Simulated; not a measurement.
# Timings for C2HKS: HF and r²SCAN

C2HKS (SMILES C1=[C]2[K-][S+]12) has 5 atoms, and is taken here as neutral and with spin multiplicity 1. A run at the r²SCAN-D4/def2-SVP level (75 basis functions) needed 2.0 s, on 1 thread of an Arm Neoverse V2.

Neighbour distances include: K–S 2.89 Å, K–C 2.53 Å, C–S 1.80 to 2.07 Å, C–C 1.28 Å. Single points, computed with an electronic-structure code. Each run used 1 thread of an Arm Neoverse V2.

| Method | Basis | Energy (hartree) | Wall time | Notes |
| --- | --- | --- | --- | --- |
| r²SCAN-D4 | def2-SVP (75 functions) | −1074.48052 | 2.0 s | no search from other starts |
| HF | STO-3G (33 functions) | −1061.51607 | 0.16 s |  |

No cost ratio is given, since the runs differ in settings.

The r²SCAN-D4/def2-SVP run was launched with `dft run input.yaml --threads 1 --pin off --max-ram 2610MiB --events-out events.jsonl --progress --plain --runs-dir runs`.

Times are wall-clock times, each measured once on a shared host, where other jobs can slow it. The program was a development build of December 2026, and later builds may differ in speed. Unless noted, its times include a search for a lower state from other starts. Results belong to these settings; their convergence is not shown here.
